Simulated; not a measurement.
# C4H5ClN2O at 3 levels of theory: results, times and hardware

C4H5ClN2O (SMILES COc1c[nH]c(Cl)n1) has 13 atoms, and is taken here as neutral and with spin multiplicity 1. A run at the CCSD(T)/def2-SVP level (141 basis functions) needed 33 s, on 4 threads of an Arm Neoverse V1. Every run below took under a minute.

Neighbour distances include: C–Cl 1.72 Å, C–O 1.34 to 1.42 Å, C–N 1.31 to 1.39 Å, C–C 1.38 Å. Single points, computed with an electronic-structure code. Each one ran with 4 threads of an Arm Neoverse V1.

| Method | Basis | Energy (hartree) | Correlation energy (hartree) | Wall time | Notes |
| --- | --- | --- | --- | --- | --- |
| MP2 | def2-TZVPP (329 functions) | −799.22174 | −1.46603 | 9.3 s | 12 frozen orbitals |
| CCSD(T) | def2-SVP (141 functions) | −798.46711 | −1.25720 | 33 s | 12 frozen orbitals |

No ratio is drawn from the two times, since the runs differ in settings.

Another geometry was used too. Neighbour distances include: C–Cl 1.69 Å, C–O 1.34 to 1.42 Å, C–N 1.31 to 1.38 Å, C–C 1.37 Å. Single point, run with an electronic-structure code. Settings: def2-SVP (141 functions); no search from other starts. r²SCAN-D4 took 1.9 s on 4 threads of an Arm Neoverse V1. Result: energy −799.73547 hartree.

The CCSD(T)/def2-SVP run was launched with `dft run input.yaml --threads 4 --pin off --max-ram 7830MiB --events-out events.jsonl --progress --plain --runs-dir runs`.

Times are wall-clock times, each measured once on a host shared with other jobs, which makes it rough. The times of the program are those of a development build of December 2026. Unless noted, its times include a search for a lower state from other starts. The results hold for the settings shown, and need not be converged.
